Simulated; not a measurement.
How long does PBE0 take for SiN2H2F?

SiN2H2F (SMILES [NH][Si](=N)F) has 6 atoms, and is taken here as neutral and with spin multiplicity 2. A run at the PBE0/def2-TZVPD level (175 basis functions) finished in 30 s, on 1 thread of an AMD EPYC (Zen 3).

Neighbour distances: Si–F 1.59 Å, Si–N 1.64 Å, N–H 1.01 Å. Single points, run with an electronic-structure code. Settings: unrestricted. Each one ran with 1 thread of an Intel Xeon Platinum 8259CL (Cascade Lake).

Method     Basis                    Energy (hartree)  Wall time  Notes
r²SCAN-D4  def2-SVP (70 functions)  −499.63528        5.1 s      no search from other starts
HF         STO-3G (26 functions)    −492.19377        0.36 s

No cost ratio is given, since the runs differ in settings. ⟨S²⟩ of the unrestricted determinant reaches 1.19, against 0.75 for a pure spin state.

Another geometry was used too. Neighbour distances: Si–F 1.67 Å, Si–N 1.63 to 1.64 Å, N–H 1.02 Å. Single point, computed with an electronic-structure code. Settings: def2-TZVPD (175 functions); unrestricted. PBE0 took 30 s on 1 thread of an AMD EPYC (Zen 3). Result: energy −499.78746 hartree.

The PBE0/def2-TZVPD run was launched with:
    dft run input.yaml --threads 1 --pin off --max-ram 2610MiB --events-out events.jsonl --progress --plain --runs-dir runs

Each time is the wall time of a single run on a host shared with other jobs, which makes it rough. The times of the program are those of a development build of December 2026. Unless noted, its times include a search for a lower state from other starts. Results belong to these settings; their convergence is not shown here.
